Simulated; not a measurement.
# The cost of calculations on C2F2O

C2F2O (SMILES O=C=C(F)F) has 5 atoms, and is taken here as neutral and with spin multiplicity 3, which need not be its ground state. A run at the PBE0/def2-TZVPD level (194 basis functions) took 14 s, on 1 thread of an Intel Xeon at 2.5 GHz (Skylake/Cascade Lake).

Neighbour distances: C–F 1.33 Å, C–O 1.18 Å, C–C 1.32 Å. Single point, computed with an electronic-structure code. Settings: def2-TZVPD (194 functions); unrestricted. PBE0 took 14 s on 1 thread of an Intel Xeon at 2.5 GHz (Skylake/Cascade Lake). Result: energy −350.77026 hartree.

Another geometry was used too. Neighbour distances: C–F 1.34 Å, C–O 1.16 Å, C–C 1.31 Å. Single point, computed with an electronic-structure code. Settings: def2-SVP (70 functions); unrestricted; no search from other starts. r²SCAN-D4 took 4.5 s on 1 thread of an Intel Xeon at 2.5 GHz (Skylake/Cascade Lake). Result: energy −350.54248 hartree.

The PBE0/def2-TZVPD run was launched with `dft run input.yaml --threads 1 --pin off --max-ram 2610MiB --events-out events.jsonl --progress --plain --runs-dir runs`.

Times are wall-clock times, each measured once on a host shared with other jobs, which makes it rough. The times of the program are those of a development build of December 2026. Unless noted, its times include a search for a lower state from other starts. The results hold for the settings shown, and need not be converged.
